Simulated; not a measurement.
# What PBE and r²SCAN cost for Cr3N2

The system is a crystal of composition Cr3N2. A run at the r²SCAN level (5 atoms, 14×14×14 k mesh) needed 2.0 min, on 1 thread of an AMD EPYC 9R45 (Zen 5). Every run below took under five minutes.

Cell: 5 atoms, space group Immm, edges of 4.801 Å, angles of 145.1°, 129.9° and 62.5°, 9.60 Å³ per atom. Single points with forces, stress and populations, computed with an electronic-structure code. Settings: a 14×14×14 k mesh; spin-polarised. Each run used 1 thread of an AMD EPYC 9R45 (Zen 5).
- PBE (plane waves to 420 eV with PAW; also bands on a path, DOS and Bader charges): 2.0 min; no gap, pressure 0.0 GPa, largest force 0.000 eV/Å, net moment 1.84 μB
- r²SCAN (plane waves to 500 eV with PAW): 2.0 min; no gap, pressure 8.5 GPa, largest force 0.252 eV/Å, net moment 2.28 μB

No ratio is drawn from the two times, since the runs differ in settings.

The r²SCAN run was launched with `dft run input.yaml --threads 1 --pin off --max-ram 2560MiB --backend cpu --events-out ev --progress --plain --runs-dir out`.

Each time is the wall time of a single run on a host shared with other jobs, which makes it rough. The program was a development build of December 2026, and later builds may differ in speed. With spin, its times can include a search for a lower state. Some runs may not have reached the lowest state. Results belong to these settings; their convergence is not shown here.
